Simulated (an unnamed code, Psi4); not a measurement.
# CdHOF: results and run times by method

CdHOF has 4 atoms, and is taken here with a charge of +1 and with spin multiplicity 2. A run at the CCSD(T)/def2-SVP level (64 basis functions) took 70 s in the unnamed code, on 1 thread of an Arm Neoverse V1.

Neighbour distances: Cd–F 1.93 Å, Cd–O 1.95 Å, O–H 0.96 Å. Single points, run with the unnamed code. Settings: def2-SVP (64 functions); unrestricted; core potential. Each run used 1 thread of an Arm Neoverse V1.

| Method | Energy (hartree) | Correlation energy (hartree) | Wall time | Notes |
| --- | --- | --- | --- | --- |
| PBE | −342.71250 | – | 17 s |  |
| SVWN5 | −341.41227 | – | 8.7 s |  |
| r²SCAN | −342.85529 | – | 35 s |  |
| HF | −341.23375 | – | 4.5 s |  |
| B3LYP | −342.92023 | – | 18 s |  |
| PBE0 | −342.68414 | – | 16 s |  |
| ωB97M-V | −342.74673 | – | 2.0 min |  |
| PBE-QIDH | −342.45098 | – | 17 s | 2 frozen orbitals |
| MP2 | −341.92319 | −0.68944 | 6.3 s | 2 frozen orbitals |
| RPA@PBE | −342.20687 | −1.09393 | 27 s | 2 frozen orbitals |
| CCSD(T) | −341.93896 | −0.70521 | 70 s | 2 frozen orbitals |

No ratio to PBE is drawn for the higher levels, because of different settings or searches for a lower state. MP2 gives 98 % of the correlation energy of CCSD(T).

The geometry is the same as above. Single points, computed with Psi4 1.11. Settings: def2-SVP (64 functions); unrestricted; core potential. Hardware for each run: 1 thread of an Intel Xeon 6975P-C (Granite Rapids).

| Method | Energy (hartree) | Correlation energy (hartree) | Notes |
| --- | --- | --- | --- |
| ωB97M-V | −342.72198 | – |  |
| DSD-PBEP86 | −342.23567 | – | 2 frozen orbitals; density fitting for correlation |
| MP3 | −341.88522 | −0.67528 | 2 frozen orbitals |

No ratio to ωB97M-V is drawn for DSD-PBEP86 or MP3, since the runs differ in settings.

The CCSD(T) run was launched with `dft run molecule.yaml --threads 1 --pin off --max-ram 2610MiB --events-out events.jsonl --progress --plain --runs-dir runs`.

Times are wall-clock times, each measured once on a shared host, where other jobs can slow it. The times of the unnamed code are those of a development build of December 2026. Unless noted, its times include a search for a lower state from other starts. The results hold for the settings shown, and need not be converged.
